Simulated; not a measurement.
# Timings for KH: PBE, HSE06 and more

The system is a crystal of composition KH. A run at the HSE06 level (4 atoms, 6×6×4 k mesh) finished in 8.7 min, on 1 thread of an AMD EPYC 7B13 (Zen 3).

Cell: 4 atoms, space group Cmcm, edges of 6.204, 6.204 and 4.149 Å, angles of 90°, 90° and 144.9°, 22.93 Å³ per atom. Single points, computed with an electronic-structure code. Settings: no spin polarisation. Each run used 1 thread of an AMD EPYC 7B13 (Zen 3).
- PBE (plane waves to 420 eV with PAW; 6×6×6 mesh; also forces, stress, bands on a path, DOS, Bader charges, populations and fields on a grid): 25 s; gap 2.99 eV, pressure 0.0 GPa
- r²SCAN (plane waves to 500 eV with PAW; 6×6×6 mesh; started from an earlier run; also analysis of states): 7.6 s; gap 3.46 eV
- HSE06 (plane waves to 420 eV with PAW; 6×6×4 mesh; also forces, stress, bands on a path, DOS and populations): 8.7 min; gap 3.99 eV, pressure −0.2 GPa

No ratio to PBE is drawn for r²SCAN or HSE06, since the runs differ in settings.

The HSE06 run was launched with `dft run input.yaml --threads 1 --pin off --max-ram 2560MiB --backend cpu --events-out ev --progress --plain --runs-dir out`.

Each time is the wall time of a single run on a host shared with other jobs, which makes it rough. The program was a development build of December 2026, and later builds may differ in speed. Gaps are read on the k mesh, which can miss the band edges. Results belong to these settings; their convergence is not shown here.
